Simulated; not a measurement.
# What r²SCAN and PBE0 cost for C2H4F3Si

C2H4F3Si (SMILES [CH2+]C[Si](F)(F)F) has 10 atoms, and is taken here with a charge of +1 and with spin multiplicity 3, which need not be its ground state. A run at the PBE0/def2-SVPD level (165 basis functions) took 9.6 s, on 2 threads of an Intel Xeon 6975P-C (Granite Rapids).

Neighbour distances: Si–F 1.57 Å, Si–C 2.01 Å, C–C 1.37 Å, C–H 1.10 Å. Single point, computed with an electronic-structure code. Settings: def2-SVPD (165 functions); unrestricted. PBE0 took 9.6 s on 2 threads of an Intel Xeon 6975P-C (Granite Rapids). Result: energy −666.45635 hartree.

Another geometry was used too. Neighbour distances: Si–F 1.56 Å, Si–C 2.04 Å, C–C 1.37 Å, C–H 1.08 to 1.09 Å. Single point, computed with an electronic-structure code. Settings: def2-SVP (108 functions); unrestricted; no search from other starts. r²SCAN-D4 took 2.9 s on 2 threads of an Intel Xeon 6975P-C (Granite Rapids). Result: energy −666.74387 hartree.

The PBE0/def2-SVPD run was launched with `dft run input.yaml --threads 2 --pin off --max-ram 4350MiB --events-out events.jsonl --progress --plain --runs-dir runs`.

Each time is the wall time of a single run on a shared host, where other jobs can slow it. The program was a development build of December 2026, and later builds may differ in speed. Unless noted, its times include a search for a lower state from other starts. The results hold for the settings shown, and need not be converged.
